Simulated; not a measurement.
# Ge2O: results and run times by method

Ge2O has 3 atoms, and is taken here as neutral and with spin multiplicity 3, which need not be its ground state. A run at the CCSDT(Q)/cc-pVDZ level (68 basis functions) finished in 71 s, on 1 thread of an Arm Neoverse V2. Every run below took under five minutes.

Neighbour distances: Ge–O 1.76 Å. Single points, run with an electronic-structure code. Settings: unrestricted. Each one ran with 1 thread of an Arm Neoverse V2.

| Method | Basis | Energy (hartree) | Correlation energy (hartree) | Wall time | Notes |
| --- | --- | --- | --- | --- | --- |
| PBE | cc-pVDZ (68 functions) | −4228.45889 | – | 12 s |  |
| revPBE | cc-pVDZ (68 functions) | −4228.81973 | – | 11 s |  |
| r²SCAN | cc-pVDZ (68 functions) | −4229.09458 | – | 27 s | also forces |
| HF | cc-pVDZ (68 functions) | −4225.52754 | – | 7.0 s |  |
| B3LYP | cc-pVDZ (68 functions) | −4229.24441 | – | 7.5 s |  |
| HSE06 | cc-pVDZ (68 functions) | −4228.54223 | – | 12 s |  |
| ωB97M-V | cc-pVDZ (68 functions) | −4228.90112 | – | 30 s | also forces |
| B2PLYP | cc-pVDZ (68 functions) | −4228.25412 | – | 12 s | 29 frozen orbitals |
| MP2 | cc-pVDZ (68 functions) | −4260.10963 | −0.30028 | 12 s | 29 frozen orbitals; scalar-relativistic |
| RPA@PBE | cc-pVDZ (68 functions) | −4225.98962 | −0.54086 | 17 s | 29 frozen orbitals |
| CCSD(T) | 6-31G (67 functions) | −4225.12587 | −0.21530 | 26 s | 29 frozen orbitals |
| CCSDT(Q) | cc-pVDZ (68 functions) | −4225.87161 | −0.34406 | 71 s | 29 frozen orbitals |

No ratio to PBE/cc-pVDZ is drawn for the higher levels, because of different settings or searches for a lower state. The T1 diagnostic reaches 0.086, so coupled cluster is less dependable here than usual.

The CCSDT(Q)/cc-pVDZ run was launched with `dft run in.yaml --threads 1 --pin off --events-out ev --progress --plain --max-ram 2393MiB`.

Each time is the wall time of a single run on a shared host, where other jobs can slow it. The program was a development build of December 2026, and later builds may differ in speed. Unless noted, its times include a search for a lower state from other starts. Results belong to these settings; their convergence is not shown here.
